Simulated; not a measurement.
# What PBE and HSE06 cost for Al64N64

The system is a supercell of composition Al64N64. A run at the HSE06 level (128 atoms, 1×1×1 k mesh) took 2.1 min, on 16 threads of an Intel Xeon at 2.7 GHz. Every run below took under five minutes.

Cell: 128 atoms, edges of 12.448, 12.448 and 9.960 Å, angles of 90°, 90° and 120°, 10.44 Å³ per atom. Single points with forces, computed with an electronic-structure code. Settings: plane waves to 420 eV with PAW; a 1×1×1 k mesh; no spin polarisation.
- PBE: 9.4 s on 8 threads of an Intel Xeon Platinum 8259CL (Cascade Lake); gap 4.19 eV, largest force 0.016 eV/Å
- HSE06: 2.1 min on 16 threads of an Intel Xeon at 2.7 GHz; gap 5.56 eV, largest force 0.014 eV/Å

No cost ratio is given, since the runs differ in hardware. From PBE to HSE06 the gap goes from 4.19 to 5.56 eV.

The HSE06 run was launched with `dft run input.yaml --threads 16 --pin off --max-ram 57344MiB --backend cpu --events-out ev --progress --plain --runs-dir out`.

Each time is the wall time of a single run on a host shared with other jobs, which makes it rough. The times of the program are those of a development build of December 2026. Gaps lie between the cell's highest filled and lowest empty level on the k mesh. Results belong to these settings; their convergence is not shown here.
